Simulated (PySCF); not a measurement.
The cost of calculations on C5H9

C5H9 (SMILES [CH2-]C(C)=CC) has 14 atoms, and is taken here with a charge of −1 and with spin multiplicity 1. An NMR calculation at the PBE0/pcSseg-1 level (130 basis functions) needed 57 s in PySCF, on 1 thread of an Intel Xeon at 2.5 GHz. Every run below took under a minute.

Neighbour distances: C–C 1.38 to 1.52 Å, C–H 1.08 to 1.11 Å. NMR calculation with field gradients and a triplet excitation, run with PySCF 2.14.0 (with in-house routines). Settings: pcSseg-1 (130 functions); density fitting. PBE0 took 57 s on 1 thread of an Intel Xeon at 2.5 GHz. Result: mean C shielding 129.7 ppm, mean H shielding 30.05 ppm, HOMO–LUMO gap 4.45 eV.

A busy host probably lengthened the run of PBE0.

Another geometry was used too. Neighbour distances: C–C 1.40 to 1.53 Å, C–H 1.09 to 1.12 Å. NMR calculation, computed with PySCF 2.14.0 (with in-house routines). Settings: pcSseg-1 (130 functions); density fitting. BP86 took 14 s on 1 thread of an Intel Xeon Platinum 8488C (Sapphire Rapids). Result: mean C shielding 123.1 ppm, mean H shielding 29.56 ppm, HOMO–LUMO gap 2.86 eV.

Each time is the wall time of a single run on a shared host, where other jobs can slow it. Results belong to these settings; their convergence is not shown here.
